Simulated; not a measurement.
# TbCl3: results and run times by method

TbCl3 has 4 atoms, and is taken here with a charge of +1 and with spin multiplicity 8, which need not be its ground state. A run at the PBE0-D4/def2-TZVP level (204 basis functions) took 39 s, on 4 threads of an Arm Neoverse V1, building on an earlier run.

Neighbour distances: Tb–Cl 2.46 Å. Single points, computed with an electronic-structure code. Settings: def2-TZVP (204 functions); unrestricted; no search from other starts; core potential; started from an earlier run. Hardware for each run: 4 threads of an Arm Neoverse V1.

| Method | Energy (hartree) | Wall time |
| --- | --- | --- |
| PBE-D4 | −2203.61556 | 9.0 s |
| PBE0-D4 | −2203.54397 | 39 s |
| r²SCAN0-D4 | −2203.71417 | 83 s |

No ratio to PBE-D4 is drawn for PBE0-D4 or r²SCAN0-D4, because of a start from an earlier run.

The PBE0-D4 run was launched with `dft run in.yaml --threads 4 --pin off --events-out ev --progress --plain --max-ram 8704MiB`.

Times are wall-clock times, each measured once on a host shared with other jobs, which makes it rough. The times of the program are those of a development build of December 2026. The results hold for the settings shown, and need not be converged.
